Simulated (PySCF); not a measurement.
# The cost of calculations on C3H3AlF3N

C3H3AlF3N has 11 atoms, and is taken here as neutral and with spin multiplicity 1. An NMR calculation at the LC-ωPBE/pcSseg-1 level (158 basis functions) finished in 19 s in PySCF, on 1 thread of an Intel Xeon 6975P-C (Granite Rapids). Every run below took under a minute.

Neighbour distances include: Al–F 1.66 to 2.00 Å, Al–C 2.03 Å, C–F 1.32 to 1.48 Å, C–N 1.16 Å. NMR calculations, run with PySCF 2.14.0 (with in-house routines). Settings: pcSseg-1 (158 functions); density fitting. Each one ran with 1 thread of an Intel Xeon 6975P-C (Granite Rapids).
- BLYP: 16 s; mean C shielding 79.9 ppm, mean H shielding 26.79 ppm, HOMO–LUMO gap 5.61 eV
- PBE: 15 s; mean C shielding 85.1 ppm, mean H shielding 26.55 ppm, HOMO–LUMO gap 5.64 eV
- LC-ωPBE: 19 s; mean C shielding 92.0 ppm, mean H shielding 26.91 ppm, HOMO–LUMO gap 12.73 eV
- WP04: 11 s; mean C shielding 77.4 ppm, mean H shielding 27.32 ppm, HOMO–LUMO gap 7.18 eV
- mPW1PW91: 11 s; mean C shielding 89.3 ppm, mean H shielding 26.81 ppm, HOMO–LUMO gap 7.89 eV

On like hardware and at like settings, mPW1PW91 took about 0.71 times as long as PBE. A ratio under one can come from fewer iterations or a quieter host.

Each time is the wall time of a single run on a host shared with other jobs, which makes it rough. Results belong to these settings; their convergence is not shown here.
